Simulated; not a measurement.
# What PBE and r²SCAN cost for Cr3N2

The system is a crystal of composition Cr3N2. A run at the r²SCAN level (10 atoms, 12×12×6 k mesh) needed 30 s, on 1 thread of an AMD EPYC 9R45 (Zen 5).

Cell: 10 atoms, space group P6_322, edges of 4.659, 4.659 and 4.825 Å, angles of 90°, 90° and 120°, 9.07 Å³ per atom. Single points with forces and stress, run with an electronic-structure code. Settings: no spin polarisation. Each run used 1 thread of an AMD EPYC 9R45 (Zen 5).

| Method | Basis | k mesh | Gap (eV) | Pressure (GPa) | Largest force (eV/Å) | Wall time |
| --- | --- | --- | --- | --- | --- | --- |
| PBE | PAW, 420 eV | 6×6×4 | none | 0.2 | 0.022 | 3.4 s |
| r²SCAN | PAW, 500 eV | 12×12×6 | none | −5.6 | 0.036 | 30 s |

No ratio is drawn from the two times, since the runs differ in settings.

The r²SCAN run was launched with `dft run input.yaml --threads 1 --pin off --max-ram 2560MiB --backend cpu --events-out ev --progress --plain --runs-dir out`.

Times are wall-clock times, each measured once on a host shared with other jobs, which makes it rough. The times of the program are those of a development build of December 2026. Results belong to these settings; their convergence is not shown here.
